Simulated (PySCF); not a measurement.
# How long does B3LYP take for CHF3Na?

CHF3Na has 6 atoms, and is taken here with a charge of +1 and with spin multiplicity 1. A run at the B3LYP-D3(BJ)/def2-TZVP level (162 basis functions) took 5.3 s in PySCF, on 1 thread of an Arm Neoverse N1.

Neighbour distances: Na–F 2.19 Å, C–F 1.31 to 1.39 Å, C–H 1.10 Å. Single points, computed with PySCF 2.14.0 (with in-house routines). Settings: def2-TZVP (162 functions); density fitting. Each one ran with 1 thread of an Arm Neoverse N1.
- LDA: 9.7 s; energy −497.41591 hartree, HOMO–LUMO gap 7.87 eV
- r²SCAN-D3(BJ): 16 s; energy −500.32619 hartree, HOMO–LUMO gap 8.99 eV
- B3LYP-D3(BJ): 5.3 s; energy −500.51022 hartree, HOMO–LUMO gap 9.42 eV
- HSE06: 12 s; energy −500.10974 hartree, HOMO–LUMO gap 9.43 eV
- PBE0-D3(BJ): 5.2 s; energy −500.06827 hartree, HOMO–LUMO gap 10.12 eV

With matching settings and hardware, PBE0-D3(BJ) took about 0.53 times as long as LDA. A ratio under one can come from fewer iterations or a quieter host. No ratio to LDA is drawn for r²SCAN-D3(BJ), since the runs differ in settings.

Times are wall-clock times, each measured once on a shared host, where other jobs can slow it. The results hold for the settings shown, and need not be converged.
